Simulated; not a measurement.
Timings for C2H6BNSe: PBE, CCSD(T) and more

C2H6BNSe (SMILES CB(N)C=[Se]) has 11 atoms, and is taken here as neutral and with spin multiplicity 1. A run at the CCSD(T)/def2-TZVPP level (256 basis functions) needed 4.1 min, on 4 threads of an Arm Neoverse V2. Every run below took under five minutes.

Neighbour distances include: C–Se 1.76 Å, B–N 1.40 Å, B–C 1.57 Å, N–H 1.01 Å. Single points, run with an electronic-structure code. Each run used 4 threads of an Arm Neoverse V2.

Method     Basis                       Energy (hartree)  Correlation energy (hartree)  HOMO–LUMO gap (eV)  Dipole (D)  Wall time  Notes
PBE-D4     def2-TZVPP (256 functions)  −2560.50314       –                             1.16                3.39        3.0 s      also forces
r²SCAN-D4  def2-TZVPP (256 functions)  −2560.96590       –                             1.41                3.50        6.0 s      also forces
PBE0-D4    def2-TZVPP (256 functions)  −2560.59678       –                             3.15                –           3.4 s
ωB97M-V    def2-TZVPP (256 functions)  −2560.86159       –                             7.40                3.23        13 s       also forces
ωB97X-V    def2-TZVPP (256 functions)  −2560.80164       –                             7.59                –           8.5 s
B2PLYP     def2-TZVPP (256 functions)  −2560.55329       –                             –                   –           8.0 s      13 frozen orbitals
MP2        def2-QZVPP (497 functions)  −2559.61497       −1.26275                      –                   –           44 s       13 frozen orbitals
CCSD(T)    def2-TZVPP (256 functions)  −2559.29090       −0.99334                      –                   –           4.1 min    13 frozen orbitals

At the same numerical settings on the same kind of machine, r²SCAN-D4/def2-TZVPP took about 2.0 times as long as PBE-D4/def2-TZVPP, and ωB97M-V/def2-TZVPP about 4.3 times. No ratio to PBE-D4/def2-TZVPP is drawn for the other higher levels, since the runs differ in settings.

The CCSD(T)/def2-TZVPP run was launched with:
    dft run in.yaml --threads 4 --pin off --events-out ev --progress --plain --max-ram 10444MiB

Times are wall-clock times, each measured once on a host shared with other jobs, which makes it rough. The times of the program are those of a development build of December 2026. Unless noted, its times include a search for a lower state from other starts. Results belong to these settings; their convergence is not shown here.
